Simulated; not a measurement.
# C2H8O2Sn: results and run times by method

C2H8O2Sn (SMILES C[O][SnH]([CH3])[OH]) has 13 atoms, and is taken here as neutral and with spin multiplicity 1. A run at the CCSD(T)/def2-TZVPP level (286 basis functions) took 12 s, on one NVIDIA H100 GPU and 2 threads of an AMD EPYC 7R13 (Zen 3). Every run below took under a minute.

Neighbour distances include: Sn–O 1.96 to 1.97 Å, Sn–C 2.12 Å, C–O 1.40 Å, Sn–H 1.71 Å. Single points, computed with an electronic-structure code. Settings: core potential. Each one ran with one NVIDIA H100 GPU and 2 threads of an AMD EPYC 7R13 (Zen 3).

| Method | Basis | Energy (hartree) | Correlation energy (hartree) | HOMO–LUMO gap (eV) | Dipole (D) | Wall time | Notes |
| --- | --- | --- | --- | --- | --- | --- | --- |
| PBE-D4 | def2-TZVPP (286 functions) | −445.61878 | – | 4.92 | 1.72 | 39 s | also forces |
| r²SCAN-D4 | def2-TZVPP (286 functions) | −445.84914 | – | 5.60 | 1.80 | 29 s | also forces |
| PBE0-D4 | def2-TZVPP (286 functions) | −445.64032 | – | 7.44 | – | 47 s |  |
| ωB97M-V | def2-TZVPP (286 functions) | −445.74340 | – | 11.42 | 1.93 | 18 s | also forces |
| ωB97X-V | def2-TZVPP (286 functions) | −445.80028 | – | 11.89 | – | 28 s |  |
| B2PLYP | def2-TZVPP (286 functions) | −445.50738 | – | – | – | 10 s | 8 frozen orbitals |
| MP2 | def2-QZVPP (550 functions) | −445.04280 | −1.44519 | – | – | 9.5 s | 8 frozen orbitals |
| CCSD(T) | def2-TZVPP (286 functions) | −444.82110 | −1.23767 | – | – | 12 s | 8 frozen orbitals |

No ratio to PBE-D4/def2-TZVPP is drawn for the higher levels, because of different settings or a GPU on a shared host.

The CCSD(T)/def2-TZVPP run was launched with `dft run in.yaml --threads 2 --pin off --events-out ev --progress --plain --max-ram 32768MiB --backend cuda --devices 0, --max-vram 18GiB`.

Times are wall-clock times, each measured once on a host shared with other jobs, which makes it rough. Other jobs may have used the GPU too. The program was a development build of December 2026, and later builds may differ in speed. Unless noted, its times include a search for a lower state from other starts. Results belong to these settings; their convergence is not shown here.
